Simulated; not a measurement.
# AlSnSiH4: results and run times by method

AlSnSiH4 (SMILES [AlH]1[SiH2][SnH]1) has 7 atoms, and is taken here as neutral and with spin multiplicity 2. A run at the r²SCAN-D4/def2-SVP level (82 basis functions) took 5.4 s, on 1 thread of an Intel Xeon Platinum 8488C (Sapphire Rapids).

Neighbour distances include: Sn–Si 2.70 Å, Al–Sn 2.57 Å, Al–Si 2.50 Å, Sn–H 1.84 Å. Single points, computed with an electronic-structure code. Settings: unrestricted. Each one ran with 1 thread of an Intel Xeon Platinum 8488C (Sapphire Rapids).
- r²SCAN-D4 (def2-SVP, 82 functions; no search from other starts; core potential): 5.4 s; energy −748.42364 hartree
- HF (STO-3G, 49 functions): 2.8 s; energy −6490.11713 hartree

No ratio is drawn from the two times, since the runs differ in settings.

The r²SCAN-D4/def2-SVP run was launched with `dft run input.yaml --threads 1 --pin off --max-ram 2610MiB --events-out events.jsonl --progress --plain --runs-dir runs`.

Each time is the wall time of a single run on a host shared with other jobs, which makes it rough. The times of the program are those of a development build of December 2026. Unless noted, its times include a search for a lower state from other starts. Results belong to these settings; their convergence is not shown here.
